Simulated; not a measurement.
# YbF6 at 8 levels of theory: results, times and hardware

YbF6 has 7 atoms, and is taken here with a charge of −3 and with spin multiplicity 2. A run at the RPA@PBE/def2-TZVP level (282 basis functions) needed 63 s, on 4 threads of an Arm Neoverse N1, building on an earlier run. Every run below took under ten minutes.

Neighbour distances: Yb–F 2.18 Å. Single points, computed with an electronic-structure code. Settings: def2-TZVP (282 functions); unrestricted; no search from other starts; core potential; started from an earlier run. Each one ran with 4 threads of an Arm Neoverse N1.

| Method | Energy (hartree) | Correlation energy (hartree) | Wall time | Notes |
| --- | --- | --- | --- | --- |
| LDA | −1754.52861 | – | 19 s |  |
| PBE-D4 | −1758.50735 | – | 36 s |  |
| r²SCAN-D4 | −1758.02797 | – | 1.7 min |  |
| HF | −1752.78517 | – | 5.4 min |  |
| PBE0-D4 | −1758.13219 | – | 2.7 min | also forces |
| ωB97X-V | −1758.53681 | – | 3.6 min |  |
| MP2 | −1755.82516 | −3.03998 | 3.8 min | 10 frozen orbitals |
| RPA@PBE | −1756.58167 | −3.99527 | 63 s | 10 frozen orbitals |

No ratio to PBE-D4 is drawn for the higher levels, because of different settings or a start from an earlier run. The highest filled level lies above zero in at least one run, where the extra charge is then held only by the finite basis.

The RPA@PBE run was launched with `dft run in.yaml --threads 4 --pin off --events-out ev --progress --plain --max-ram 8704MiB`.

Times are wall-clock times, each measured once on a host shared with other jobs, which makes it rough. The times of the program are those of a development build of December 2026. Results belong to these settings; their convergence is not shown here.
